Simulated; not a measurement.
# Timings for GeH2S2: r²SCAN, CCSD(T) and more

GeH2S2 (SMILES [S]1[SH+][GeH-]1) has 5 atoms, and is taken here as neutral and with spin multiplicity 1. A run at the CCSD(T)/def2-TZVP level (134 basis functions) took 8.4 s, on 2 threads of an Intel Xeon 6975P-C (Granite Rapids). Every run below took under ten seconds.

Neighbour distances: Ge–S 2.31 to 2.49 Å, S–S 2.06 Å, Ge–H 1.65 Å, S–H 1.35 Å. Single points, computed with an electronic-structure code. Each one ran with 2 threads of an Intel Xeon 6975P-C (Granite Rapids).
- r²SCAN-D4 (def2-SVP, 78 functions; no search from other starts): 0.71 s; energy −2874.01607 hartree, HOMO–LUMO gap 3.50 eV
- HF (STO-3G, 38 functions): 0.12 s; energy −2839.22477 hartree

No ratio is drawn from the two times, since the runs differ in settings.

Another geometry was used too. Neighbour distances: Ge–S 2.37 to 2.52 Å, S–S 2.09 Å, Ge–H 1.61 Å, S–H 1.36 Å. Single point, computed with an electronic-structure code. Settings: def2-TZVP (134 functions). CCSD(T) (19 frozen orbitals) took 8.4 s on 2 threads of an Intel Xeon 6975P-C (Granite Rapids). Result: energy −2872.25746 hartree, correlation energy −0.64553 hartree.

The CCSD(T)/def2-TZVP run was launched with `dft run input.yaml --threads 2 --pin off --max-ram 5220MiB --events-out events.jsonl --progress --plain --runs-dir runs`.

Times are wall-clock times, each measured once on a shared host, where other jobs can slow it. The times of the program are those of a development build of December 2026. Unless noted, its times include a search for a lower state from other starts. Results belong to these settings; their convergence is not shown here.
